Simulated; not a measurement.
# C2H7BN2Si: results and run times by method

C2H7BN2Si (SMILES N=C=CNB[SiH3]) has 13 atoms, and is taken here as neutral and with spin multiplicity 1. A run at the CCSD(T)/def2-TZVPP level (295 basis functions) finished in 17 min, on 4 threads of an Arm Neoverse V1.

Neighbour distances include: B–Si 2.01 Å, C–N 1.22 to 1.40 Å, C–C 1.31 Å, B–N 1.39 Å. Single points, run with an electronic-structure code. Each run used 4 threads of an Arm Neoverse V1.

| Method | Basis | Energy (hartree) | Correlation energy (hartree) | HOMO–LUMO gap (eV) | Dipole (D) | Wall time | Notes |
| --- | --- | --- | --- | --- | --- | --- | --- |
| PBE-D4 | def2-TZVPP (295 functions) | −503.90815 | – | 3.35 | 2.55 | 3.4 s | also forces |
| r²SCAN-D4 | def2-TZVPP (295 functions) | −504.17281 | – | 3.74 | 2.42 | 6.0 s | also forces |
| B3LYP-D4 | def2-TZVPP (295 functions) | −504.37447 | – | 5.10 | 2.27 | 6.5 s | also forces |
| PBE0-D4 | def2-TZVPP (295 functions) | −503.94820 | – | 5.51 | – | 3.9 s |  |
| ωB97X-V | def2-TZVPP (295 functions) | −504.20942 | – | 9.76 | – | 10 s |  |
| B2PLYP | def2-TZVPP (295 functions) | −504.01921 | – | – | – | 8.0 s | 10 frozen orbitals |
| MP2 | def2-QZVPP (565 functions) | −503.40236 | −1.00362 | – | – | 35 s | 10 frozen orbitals |
| CCSD(T) | def2-TZVPP (295 functions) | −503.41643 | −1.03610 | – | – | 17 min | 10 frozen orbitals |

With matching settings and hardware, r²SCAN-D4/def2-TZVPP took about 1.8 times as long as PBE-D4/def2-TZVPP, and B3LYP-D4/def2-TZVPP about 1.9 times. No ratio to PBE-D4/def2-TZVPP is drawn for the other higher levels, since the runs differ in settings.

The CCSD(T)/def2-TZVPP run was launched with `dft run in.yaml --threads 4 --pin off --events-out ev --progress --plain --max-ram 10444MiB`.

Times are wall-clock times, each measured once on a host shared with other jobs, which makes it rough. The program was a development build of December 2026, and later builds may differ in speed. Unless noted, its times include a search for a lower state from other starts. Results belong to these settings; their convergence is not shown here.
